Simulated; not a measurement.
# Zr4: results and run times by method

Zr4 has 4 atoms, and is taken here as neutral and with spin multiplicity 3, which need not be its ground state. A run at the RPA@PBE/def2-TZVP level (160 basis functions) finished in 11 s, on 4 threads of an Arm Neoverse V2, building on an earlier run. Every run below took under five minutes.

Neighbour distances: Zr–Zr 2.67 to 2.80 Å. Single points, computed with an electronic-structure code. Settings: def2-TZVP (160 functions); unrestricted; no search from other starts; core potential; started from an earlier run. Each run used 4 threads of an Arm Neoverse V2.

| Method | Energy (hartree) | Correlation energy (hartree) | Wall time | Notes |
| --- | --- | --- | --- | --- |
| PBE-D4 | −188.07448 | – | 7.5 s |  |
| r²SCAN-D4 | −188.06150 | – | 19 s |  |
| B3LYP-D4 | −188.01718 | – | 14 s |  |
| PBE0-D4 | −187.91714 | – | 14 s |  |
| ωB97M-V | −187.53938 | – | 2.1 min |  |
| PBE-QIDH | −187.59890 | – | 17 s | no frozen orbitals |
| RPA@PBE | −187.52455 | −1.89979 | 11 s | no frozen orbitals |

No ratio to PBE-D4 is drawn for the higher levels, because of a start from an earlier run. ⟨S²⟩ of the unrestricted determinant reaches 4.70, against 2.00 for a pure spin state.

The RPA@PBE run was launched with `dft run in.yaml --threads 4 --pin off --events-out ev --progress --plain --max-ram 3916MiB`.

Times are wall-clock times, each measured once on a shared host, where other jobs can slow it. The program was a development build of December 2026, and later builds may differ in speed. The results hold for the settings shown, and need not be converged.
